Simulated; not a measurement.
# What PBE and PBE0 cost for C18

C18 has 18 atoms, and is taken here with a charge of +1 and with spin multiplicity 2. A run at the PBE0-D4/def2-SVP level (252 basis functions) needed 1.9 min, on 4 threads of an Arm Neoverse V2. Every run below took under five minutes.

Neighbour distances: C–C 1.30 Å. Single points, computed with an electronic-structure code. Settings: def2-SVP (252 functions); unrestricted; no search from other starts. Hardware for each run: 4 threads of an Arm Neoverse V2.
- PBE-D4 (started from an earlier run): 39 s; energy −683.81172 hartree
- PBE0-D4: 1.9 min; energy −683.73977 hartree

No cost ratio is given, since the runs differ in settings.

The PBE0-D4 run was launched with `dft run in.yaml --threads 4 --pin off --events-out ev --progress --plain --max-ram 6963MiB`.

Times are wall-clock times, each measured once on a host shared with other jobs, which makes it rough. The times of the program are those of a development build of December 2026. The results hold for the settings shown, and need not be converged.
